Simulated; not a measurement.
# What HF and r²SCAN cost for C2H4LiSi

C2H4LiSi (SMILES [CH2]1[LiH]2[Si][CH]12) has 8 atoms, and is taken here as neutral and with spin multiplicity 2. A run at the r²SCAN-D4/def2-SVP level (75 basis functions) needed 6.6 s, on 1 thread of an Arm Neoverse V1.

Neighbour distances include: Si–C 1.85 Å, Li–Si 2.55 Å, C–C 1.35 Å, Li–C 2.28 to 2.38 Å. Single points, run with an electronic-structure code. Settings: unrestricted. Each run used 1 thread of an Arm Neoverse V1.

| Method | Basis | Energy (hartree) | Wall time | Notes |
| --- | --- | --- | --- | --- |
| r²SCAN-D4 | def2-SVP (75 functions) | −375.23532 | 6.6 s | no search from other starts |
| HF | STO-3G (28 functions) | −369.95972 | 0.44 s |  |

No cost ratio is given, since the runs differ in settings. ⟨S²⟩ of the unrestricted determinant reaches 0.96, against 0.75 for a pure spin state.

The r²SCAN-D4/def2-SVP run was launched with `dft run input.yaml --threads 1 --pin off --max-ram 2610MiB --events-out events.jsonl --progress --plain --runs-dir runs`.

Times are wall-clock times, each measured once on a shared host, where other jobs can slow it. The program was a development build of December 2026, and later builds may differ in speed. Unless noted, its times include a search for a lower state from other starts. The results hold for the settings shown, and need not be converged.
